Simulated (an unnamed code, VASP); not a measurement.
# The cost of calculations on Pb26

The system is a supercell of composition Pb26. A relaxation of the atoms at the r²SCAN level (26 atoms, 3×3×3 k mesh) finished in 93 s in the unnamed code, on 8 threads of an Intel Xeon at 2.7 GHz.

Starting cell: 26 atoms, edges of 10.597 Å, angles of 60°, 32.37 Å³ per atom. Relaxation of the atoms, run with the unnamed code. Further output: fields on a grid. Settings: plane waves to 500 eV with PAW; a 3×3×3 k mesh; no spin polarisation. r²SCAN took 93 s on 8 threads of an Intel Xeon at 2.7 GHz. Result: no gap.

Another structure of this composition: 26 atoms, edges of 10.467 Å, angles of 60°, 31.19 Å³ per atom. Single point with forces and stress, run with VASP 6.6.1. Settings: plane waves to 400 eV with PAW (Pb_d); a 3×3×3 k mesh; no spin polarisation; PBEsol. Result: no gap, pressure −0.5 GPa, largest force 0.016 eV/Å.

A busy host probably lengthened the run of PBEsol.

The r²SCAN run was launched with `dft run input.yaml --threads 8 --pin off --max-ram 20480MiB --backend cpu --events-out ev --progress --plain --runs-dir out`.

Times are wall-clock times, each measured once on a shared host, where other jobs can slow it. The times of the unnamed code are those of a development build of December 2026. Results belong to these settings; their convergence is not shown here.
